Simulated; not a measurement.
# The cost of calculations on MgB2H4O

MgB2H4O has 8 atoms, and is taken here as neutral and with spin multiplicity 1. A run at the CCSD(T)/def2-TZVPP level (181 basis functions) took 29 s, on 2 threads of an Intel Xeon 6975P-C (Granite Rapids). Every run below took under a minute.

Neighbour distances include: Mg–B 2.39 Å, B–O 1.49 Å, Mg–H 1.72 Å, O–H 0.97 Å. Single points, run with an electronic-structure code. Settings: def2-TZVPP (181 functions). Each run used 2 threads of an Intel Xeon 6975P-C (Granite Rapids).

| Method | Energy (hartree) | Correlation energy (hartree) | HOMO–LUMO gap (eV) | Wall time | Notes |
| --- | --- | --- | --- | --- | --- |
| PBE-D4 | −327.04398 | – | – | 1.6 s |  |
| r²SCAN-D4 | −327.23511 | – | – | 2.8 s |  |
| B3LYP-D4 | −327.38500 | – | – | 1.8 s |  |
| PBE0-D4 | −327.07871 | – | 3.97 | 2.2 s |  |
| ωB97M-V | −327.27599 | – | – | 6.0 s |  |
| CCSD(T) | −326.81783 | −0.70211 | – | 29 s | 4 frozen orbitals |

At the same numerical settings on the same kind of machine, r²SCAN-D4 took about 1.8 times as long as PBE-D4, ωB97M-V about 3.9 times and CCSD(T) about 19 times.

The CCSD(T) run was launched with `dft run in.yaml --threads 2 --pin off --events-out ev --progress --plain --max-ram 4352MiB`.

Times are wall-clock times, each measured once on a shared host, where other jobs can slow it. The program was a development build of December 2026, and later builds may differ in speed. Unless noted, its times include a search for a lower state from other starts. Results belong to these settings; their convergence is not shown here.
